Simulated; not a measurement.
# Timings for CH7BGe: HF and r²SCAN

CH7BGe has 10 atoms, and is taken here as neutral and with spin multiplicity 1. A run at the r²SCAN-D4/def2-SVP level (95 basis functions) took 1.6 s, on 2 threads of an Arm Neoverse V1. Every run below took under ten seconds.

Neighbour distances: B–C 1.56 Å, Ge–H 1.62 Å, C–H 1.09 to 1.10 Å, B–H 1.17 Å. No bond of normal length joins CH5B and GeH2, which come within 2.52 Å. Single points, computed with an electronic-structure code. Each one ran with 2 threads of an Arm Neoverse V1.

| Method | Basis | Energy (hartree) | Wall time | Notes |
| --- | --- | --- | --- | --- |
| r²SCAN-D4 | def2-SVP (95 functions) | −2143.70750 | 1.6 s | no search from other starts |
| HF | STO-3G (35 functions) | −2117.47981 | 0.16 s |  |

No ratio is drawn from the two times, since the runs differ in settings.

The r²SCAN-D4/def2-SVP run was launched with `dft run input.yaml --threads 2 --pin off --max-ram 4350MiB --events-out events.jsonl --progress --plain --runs-dir runs`.

Each time is the wall time of a single run on a host shared with other jobs, which makes it rough. The times of the program are those of a development build of December 2026. Unless noted, its times include a search for a lower state from other starts. Results belong to these settings; their convergence is not shown here.
